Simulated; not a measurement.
# CKOSi: results and run times by method

CKOSi has 4 atoms, and is taken here with a charge of −1 and with spin multiplicity 3, which need not be its ground state. A run at the r²SCAN-D4/def2-SVPD level (94 basis functions) took 6.0 s, on 2 threads of an Arm Neoverse V2. Every run below took under ten seconds.

Neighbour distances: K–Si 3.85 Å, Si–C 1.71 Å, C–O 1.24 Å. Single points, computed with an electronic-structure code. Settings: unrestricted. Hardware for each run: 2 threads of an Arm Neoverse V2.

| Method | Basis | Energy (hartree) | Wall time | Notes |
| --- | --- | --- | --- | --- |
| r²SCAN-D4 | def2-SVPD (94 functions) | −1002.36037 | 6.0 s | no search from other starts |
| HF | STO-3G (32 functions) | −989.65216 | 0.78 s |  |

No cost ratio is given, since the runs differ in settings. ⟨S²⟩ of the unrestricted determinant reaches 2.78, against 2.00 for a pure spin state.

The r²SCAN-D4/def2-SVPD run was launched with `dft run input.yaml --threads 2 --pin off --max-ram 4350MiB --events-out events.jsonl --progress --plain --runs-dir runs`.

Times are wall-clock times, each measured once on a shared host, where other jobs can slow it. The program was a development build of December 2026, and later builds may differ in speed. Unless noted, its times include a search for a lower state from other starts. Results belong to these settings; their convergence is not shown here.
